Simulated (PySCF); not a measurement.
How long does PBE0 take for C6H13F?

C6H13F (SMILES CC(C)C(C)CF) has 20 atoms, and is taken here as neutral and with spin multiplicity 1. An NMR calculation at the PBE0/pcSseg-1 level (184 basis functions) took 27 s in PySCF, on 1 thread of an Arm Neoverse V1.

Neighbour distances: C–F 1.38 Å, C–C 1.53 to 1.54 Å, C–H 1.09 to 1.10 Å. NMR calculations with field gradients, run with PySCF 2.14.0 (with in-house routines). Settings: pcSseg-1 (184 functions); density fitting.

Method   Mean C shielding (ppm)  Mean H shielding (ppm)  HOMO–LUMO gap (eV)  Wall time  Hardware
PBE0     149.1                   30.07                   10.00               27 s       1 thread, Arm Neoverse V1
ωB97X-D  149.3                   30.20                   13.73               25 s       1 thread, Intel Xeon 6975P-C (Granite Rapids)

No ratio is drawn from the two times, since the runs differ in hardware and settings.

Each time is the wall time of a single run on a host shared with other jobs, which makes it rough. Results belong to these settings; their convergence is not shown here.
